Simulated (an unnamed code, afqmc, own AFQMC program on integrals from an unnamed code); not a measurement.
# Timings for ZrH2Se2F2: PBE, CCSD(T) and more

ZrH2Se2F2 (SMILES [F][Zr]([F])([SeH])[SeH]) has 7 atoms, and is taken here as neutral and with spin multiplicity 1. A run at the CCSD(T)/def2-TZVPP level (242 basis functions) needed 11 min in the unnamed code, on 4 threads of an Arm Neoverse V2.

Neighbour distances: Zr–Se 2.56 to 2.57 Å, Zr–F 1.89 Å, Se–H 1.48 Å. Single points, computed with the unnamed code. Settings: core potential. Hardware for each run: 4 threads of an Arm Neoverse V2.

| Method | Basis | Energy (hartree) | Correlation energy (hartree) | HOMO–LUMO gap (eV) | Dipole (D) | Wall time | Notes |
| --- | --- | --- | --- | --- | --- | --- | --- |
| BLYP-D4 | def2-TZVPP (242 functions) | −5051.46843 | – | 3.30 | – | 3.6 s |  |
| revPBE-D4 | def2-TZVPP (242 functions) | −5051.00880 | – | 3.36 | – | 3.3 s |  |
| B97M-V | def2-TZVPP (242 functions) | −5050.48194 | – | 3.85 | – | 18 s |  |
| r²SCAN-D4 | def2-TZVPP (242 functions) | −5051.34764 | – | 3.76 | 0.61 | 9.5 s | also forces |
| HSE06-D4 | def2-TZVPP (242 functions) | −5050.64914 | – | 4.46 | – | 7.0 s |  |
| PBE0-D4 | def2-TZVPP (242 functions) | −5050.65227 | – | 5.23 | – | 6.0 s |  |
| r²SCAN0-D4 | def2-TZVPP (242 functions) | −5051.25990 | – | 5.51 | – | 11 s |  |
| B2PLYP | def2-TZVPP (242 functions) | −5050.47444 | – | – | – | 11 s | 20 frozen orbitals |
| MP2 | def2-QZVPP (433 functions) | −5048.84303 | −2.10674 | – | – | 31 s | 20 frozen orbitals |
| RPA@PBE | def2-TZVPP (242 functions) | −5048.62068 | −2.09356 | – | – | 9.5 s | 20 frozen orbitals |
| CCSD(T) | def2-TZVPP (242 functions) | −5048.08676 | −1.45895 | – | – | 11 min | 20 frozen orbitals |

On like hardware and at like settings, B2PLYP/def2-TZVPP took about 3.1 times as long as BLYP-D4/def2-TZVPP, RPA@PBE/def2-TZVPP about 2.6 times and CCSD(T)/def2-TZVPP about 180 times. No ratio to BLYP-D4/def2-TZVPP is drawn for r²SCAN-D4/def2-TZVPP or MP2/def2-QZVPP, since the runs differ in settings.

Another geometry was used too. Neighbour distances: Zr–Se 2.57 Å, Zr–F 1.89 Å, Se–H 1.48 Å. Single points, run with the unnamed code. Settings: core potential. Hardware for each run: one NVIDIA H100 GPU and 1 thread of an AMD EPYC 7R13 (Zen 3).

| Method | Basis | Energy (hartree) | Correlation energy (hartree) | Wall time | Notes |
| --- | --- | --- | --- | --- | --- |
| PBE | def2-TZVP (210 functions) | −5050.52028 | – | 2.0 s | unrestricted |
| r²SCAN | def2-TZVP (210 functions) | −5051.33970 | – | 2.8 s | unrestricted |
| PBE0 | def2-TZVP (210 functions) | −5050.63934 | – | 2.2 s | unrestricted |
| B2PLYP | def2-TZVP (210 functions) | −5050.31789 | – | 3.5 s | 34 frozen orbitals; unrestricted |
| CCSD(T) | def2-TZVPP (242 functions) | −5047.63018 | −1.00242 | 2.6 s | 34 frozen orbitals |

No ratio to PBE/def2-TZVP is drawn for the higher levels, because of different settings or searches for a lower state.

The geometry is the same as just above. Single point, computed with afqmc (an in-house AFQMC program). Settings: def2-SVP (133 functions); 32 correlated electrons; integrals made beforehand. AFQMC/CISD (phaseless, with the CISD trial state; statistical error 0.43 millihartree) result: energy −5046.53714 hartree.

The CCSD(T)/def2-TZVPP (CPU) run was launched with `dft run in.yaml --threads 4 --pin off --events-out ev --progress --plain --max-ram 11315MiB`.

Each time is the wall time of a single run on a host shared with other jobs, which makes it rough. Other jobs may have used the GPU too. The unnamed code was a development build of December 2026, and later builds may differ in speed. Unless noted, its times include a search for a lower state from other starts. The results hold for the settings shown, and need not be converged.
